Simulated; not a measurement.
# Li5H6 at 4 levels of theory: results, times and hardware

Li5H6 has 11 atoms, and is taken here with a charge of −1 and with spin multiplicity 1. A run at the CCSD(T)/def2-TZVPD level (139 basis functions) finished in 11 s, on 4 threads of an Arm Neoverse V2, building on an earlier run.

Neighbour distances: Li–Li 2.48 to 2.84 Å, Li–H 1.79 to 1.87 Å, H–H 0.75 Å. No bond of normal length joins Li5H4 and H2, which come within 2.11 Å. Single points, computed with an electronic-structure code. Settings: def2-TZVPD (139 functions). Each one ran with 4 threads of an Arm Neoverse V2.
- PBE-D4 (no search from other starts; started from an earlier run): 1.4 s; energy −41.08928 hartree, HOMO–LUMO gap 0.30 eV
- r²SCAN-D4 (no search from other starts; started from an earlier run): 2.5 s; energy −41.18221 hartree, HOMO–LUMO gap 0.35 eV
- PBE0-D4: 2.1 s; energy −41.11552 hartree, HOMO–LUMO gap 0.89 eV
- CCSD(T) (no frozen orbitals; no search from other starts; started from an earlier run): 11 s; energy −41.10472 hartree, correlation energy −0.38856 hartree

No ratio to PBE-D4 is drawn for r²SCAN-D4, PBE0-D4 or CCSD(T), because of different settings or a start from an earlier run. The highest filled level lies above zero in at least one run, where the extra charge is then held only by the finite basis.

The CCSD(T) run was launched with `dft run in.yaml --threads 4 --pin off --events-out ev --progress --plain --max-ram 3916MiB`.

Each time is the wall time of a single run on a host shared with other jobs, which makes it rough. The times of the program are those of a development build of December 2026. Unless noted, its times include a search for a lower state from other starts. Results belong to these settings; their convergence is not shown here.
